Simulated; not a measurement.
# C2H6Be: results and run times by method

C2H6Be has 9 atoms, and is taken here with a charge of +1 and with spin multiplicity 2. A run at the CCSD(T)/def2-TZVPP level (165 basis functions) finished in 44 s, on 4 threads of an Arm Neoverse V2, building on an earlier run. Every run below took under a minute.

Neighbour distances: Be–C 1.68 Å, C–H 1.10 Å. Single points, run with an electronic-structure code. Settings: unrestricted. Each one ran with 4 threads of an Arm Neoverse V2.

| Method | Basis | Energy (hartree) | Correlation energy (hartree) | Wall time | Notes |
| --- | --- | --- | --- | --- | --- |
| PBE-D4 | def2-TZVP (117 functions) | −94.07866 | – | 0.85 s | no search from other starts; started from an earlier run |
| r²SCAN-D4 | def2-TZVP (117 functions) | −94.16506 | – | 1.8 s | no search from other starts; started from an earlier run |
| PBE0-D4 | def2-TZVP (117 functions) | −94.09426 | – | 1.0 s |  |
| CCSD(T) | def2-TZVPP (165 functions) | −94.00335 | −0.45988 | 44 s | 2 frozen orbitals; no search from other starts; started from an earlier run |

No ratio to PBE-D4/def2-TZVP is drawn for r²SCAN-D4/def2-TZVP, PBE0-D4/def2-TZVP or CCSD(T)/def2-TZVPP, because of different settings or a start from an earlier run. The T1 diagnostic reaches 0.072, so coupled cluster is less dependable here than usual.

The CCSD(T)/def2-TZVPP run was launched with `dft run in.yaml --threads 4 --pin off --events-out ev --progress --plain --max-ram 3916MiB`.

Times are wall-clock times, each measured once on a shared host, where other jobs can slow it. The times of the program are those of a development build of December 2026. Unless noted, its times include a search for a lower state from other starts. The results hold for the settings shown, and need not be converged.
